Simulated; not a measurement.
The cost of calculations on C4H9BF2S

C4H9BF2S (SMILES CC(S)CCB(F)F) has 17 atoms, and is taken here as neutral and with spin multiplicity 1. A run at the CCSD(T)/def2-SVP level (161 basis functions) took 65 s, on 4 threads of an Arm Neoverse V1.

Neighbour distances include: C–S 1.86 Å, B–F 1.33 Å, C–C 1.53 to 1.54 Å, B–C 1.57 Å. Single points, run with an electronic-structure code. Each run used 4 threads of an Arm Neoverse V1.

Method   Basis                       Energy (hartree)  Correlation energy (hartree)  Wall time  Notes
MP2      def2-TZVPP (385 functions)  −779.57940        −1.46436                      14 s       12 frozen orbitals
CCSD(T)  def2-SVP (161 functions)    −778.78817        −1.25797                      65 s       12 frozen orbitals

No cost ratio is given, since the runs differ in settings.

Another geometry was used too. Neighbour distances include: C–S 1.84 Å, B–F 1.32 Å, C–C 1.52 to 1.53 Å, B–C 1.58 Å. Single point, computed with an electronic-structure code. Settings: def2-SVP (161 functions); no search from other starts. r²SCAN-D4 took 2.4 s on 4 threads of an Arm Neoverse V1. Result: energy −780.07069 hartree.

The CCSD(T)/def2-SVP run was launched with:
    dft run input.yaml --threads 4 --pin off --max-ram 7830MiB --events-out events.jsonl --progress --plain --runs-dir runs

Times are wall-clock times, each measured once on a host shared with other jobs, which makes it rough. The program was a development build of December 2026, and later builds may differ in speed. Unless noted, its times include a search for a lower state from other starts. The results hold for the settings shown, and need not be converged.
